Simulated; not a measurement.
# C2H4MgO: results and run times by method

C2H4MgO has 8 atoms, and is taken here as neutral and with spin multiplicity 1. A run at the CCSD(T)/def2-TZVPP level (181 basis functions) needed 74 s, on 2 threads of an Arm Neoverse V1.

Neighbour distances include: Mg–C 2.58 Å, C–O 1.15 Å, C–C 1.32 Å, Mg–H 1.72 Å. Single points, computed with an electronic-structure code. Settings: def2-TZVPP (181 functions). Each run used 2 threads of an Arm Neoverse V1.

| Method | Energy (hartree) | Correlation energy (hartree) | HOMO–LUMO gap (eV) | Wall time | Notes |
| --- | --- | --- | --- | --- | --- |
| PBE-D4 | −353.60724 | – | – | 2.1 s |  |
| r²SCAN-D4 | −353.80021 | – | – | 3.7 s |  |
| B3LYP-D4 | −353.94857 | – | – | 2.8 s |  |
| PBE0-D4 | −353.62675 | – | 4.77 | 2.6 s |  |
| ωB97M-V | −353.83691 | – | – | 9.0 s |  |
| CCSD(T) | −353.34593 | −0.81744 | – | 74 s | 4 frozen orbitals |

With matching settings and hardware, r²SCAN-D4 took about 1.8 times as long as PBE-D4, ωB97M-V about 4.4 times and CCSD(T) about 36 times.

The CCSD(T) run was launched with `dft run in.yaml --threads 2 --pin off --events-out ev --progress --plain --max-ram 4352MiB`.

Each time is the wall time of a single run on a host shared with other jobs, which makes it rough. The times of the program are those of a development build of December 2026. Unless noted, its times include a search for a lower state from other starts. Results belong to these settings; their convergence is not shown here.
